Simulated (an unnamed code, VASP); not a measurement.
# MgBr2 at 12 levels of theory: results, times and hardware

The system is a crystal of composition MgBr2. A run at the G₀W₀@PBE level (3 atoms, 6×6×6 k mesh) finished in 5.9 min in the unnamed code, on 2 threads of an Arm Neoverse V1.

Cell: 3 atoms, space group R-3m, edges of 6.664 Å, angles of 33.4°, 26.59 Å³ per atom. Single points, computed with the unnamed code. Settings: no spin polarisation.

| Method | Basis | k mesh | Gap (eV) | Pressure (GPa) | Largest force (eV/Å) | Correlation energy (eV/atom) | Wall time | Hardware | Notes |
| --- | --- | --- | --- | --- | --- | --- | --- | --- | --- |
| PBE | PAW, 420 eV | 8×8×8 | 4.38 | 1.7 | 0.054 | – | 9.8 s | 2 threads, Intel Xeon at 2.5 GHz (Skylake/Cascade Lake) | also forces, stress and bands on a path |
| r²SCAN | PAW, 500 eV | 6×6×6 | 5.23 | 0.7 | 0.022 | – | 3.2 s | 4 threads, Arm Neoverse N1 | also forces and stress |
| HF | PAW, 420 eV | 6×6×6 | 12.56 | 3.3 | 0.024 | – | 6.5 min | 2 threads, Intel Xeon at 2.5 GHz (Skylake/Cascade Lake) | also forces, stress and bands on a path |
| HSE06 | PAW, 420 eV | 6×6×6 | 5.60 | 0.7 | 0.087 | – | 8.4 min | 2 threads, Intel Xeon at 2.5 GHz (Skylake/Cascade Lake) | also forces, stress and bands on a path |
| PBE0 | PAW, 420 eV | 6×6×6 | 6.31 | 0.7 | 0.081 | – | 6.9 min | 2 threads, Intel Xeon at 2.5 GHz (Skylake/Cascade Lake) | also forces, stress and bands on a path |
| RPA@PBE | norm-conserving potentials, 1143 eV | 4×4×4 | – | – | – | −9.831 | 12 min | 1 × NVIDIA H100 + 2 threads, AMD EPYC 7R13 (Zen 3) | response to 227 eV, extrapolated |
| G₀W₀@HSE06 | PAW, 420 eV | 4×4×4 | 7.13 | – | – | – | 5.6 min | 2 threads, Arm Neoverse V1 | 300 empty bands; screening to 140 eV; contour deformation |
| G₀W₀@LDA | PAW, 420 eV | 4×4×4 | 6.38 | – | – | – | 2.5 min | 2 threads, Arm Neoverse V1 | 300 empty bands; screening to 140 eV; contour deformation |
| G₀W₀@PBE | PAW, 420 eV | 6×6×6 | 6.39 | – | – | – | 5.9 min | 2 threads, Arm Neoverse V1 | 129 empty bands; screening to 80 eV; contour deformation |

At the same numerical settings on the same kind of machine, PBE0 took about 1.1 times as long as HF. No ratio to HF is drawn for some of the others, since the runs differ in hardware and settings. The 7.13 eV of G₀W₀@HSE06 is a quasiparticle gap; its starting point has 5.60 eV.

The cell is the same as above. Single points with forces and stress, run with VASP 6.6.1. Settings: no spin polarisation. Each one ran with 1 MPI rank on an Intel Xeon 6975P-C (Granite Rapids).

| Method | Basis | k mesh | Gap (eV) | Pressure (GPa) | Largest force (eV/Å) | Notes |
| --- | --- | --- | --- | --- | --- | --- |
| PBE | PAW (Br, Mg), 520 eV | 8×8×8 | 4.37 | 1.6 | 0.037 |  |
| r²SCAN | PAW (Br, Mg), 520 eV | 8×8×8 | 5.21 | 0.5 | 0.052 | also fields on a grid |
| r²SCAN50 | PAW (Br, Mg), 580 eV | 4×4×4 | 8.37 | −0.7 | 0.222 |  |

The gap is 0.84 eV wider with r²SCAN than with PBE.

Starting cell: 3 atoms, space group R-3m, edges of 6.668 Å, angles of 33.3°, 26.52 Å³ per atom. Relaxations of cell and atoms, computed with the unnamed code. Settings: an 8×8×8 k mesh; no spin polarisation. Each run used 2 threads of an Intel Xeon at 2.5 GHz (Skylake/Cascade Lake).

| Method | Basis | Relaxed volume (Å³/atom) | Gap (eV) | Wall time | Notes |
| --- | --- | --- | --- | --- | --- |
| PBE-D4 | PAW, 420 eV | 26.82 | 4.38 | 18 s |  |
| r²SCAN+rVV10 | PAW, 500 eV | 26.59 | 5.15 | 1.8 min | also fields on a grid |

No cost ratio is given, since the runs differ in settings.

The G₀W₀@PBE run was launched with `dft run input.yaml --threads 2 --pin off --max-ram 3686MiB --backend cpu --events-out ev --progress --plain --runs-dir out`.

Times are wall-clock times, each measured once on a host shared with other jobs, which makes it rough. Other jobs may have used the GPU too. The times of the unnamed code are those of a development build of December 2026. Gaps are read on the k mesh, which can miss the band edges. Results belong to these settings; their convergence is not shown here.
